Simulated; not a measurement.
# The cost of calculations on CH5Si2

CH5Si2 (SMILES C1[SiH][SiH2]1) has 8 atoms, and is taken here as neutral and with spin multiplicity 2. A run at the CCSD(T)/def2-SVP level (75 basis functions) finished in 6.9 s, on 1 thread of an Arm Neoverse V2.

Neighbour distances: Si–Si 2.27 Å, Si–C 1.91 to 1.92 Å, Si–H 1.49 to 1.50 Å, C–H 1.10 Å. Single points, run with an electronic-structure code. Settings: unrestricted. Each one ran with 1 thread of an Arm Neoverse V2.
- MP2 (def2-TZVPP, 185 functions; 11 frozen orbitals): 6.0 s; energy −618.98917 hartree, correlation energy −0.39630 hartree
- CCSD(T) (def2-SVP, 75 functions; 11 frozen orbitals): 6.9 s; energy −618.72385 hartree, correlation energy −0.37957 hartree

No cost ratio is given, since the runs differ in settings.

Another geometry was used too. Neighbour distances: Si–Si 2.30 Å, Si–C 1.92 to 1.93 Å, Si–H 1.46 to 1.49 Å, C–H 1.08 to 1.09 Å. Single point, computed with an electronic-structure code. Settings: def2-SVP (75 functions); unrestricted; no search from other starts. r²SCAN-D4 took 3.9 s on 1 thread of an Arm Neoverse V2. Result: energy −619.71660 hartree.

The CCSD(T)/def2-SVP run was launched with `dft run input.yaml --threads 1 --pin off --max-ram 2610MiB --events-out events.jsonl --progress --plain --runs-dir runs`.

Each time is the wall time of a single run on a host shared with other jobs, which makes it rough. The times of the program are those of a development build of December 2026. Unless noted, its times include a search for a lower state from other starts. Results belong to these settings; their convergence is not shown here.
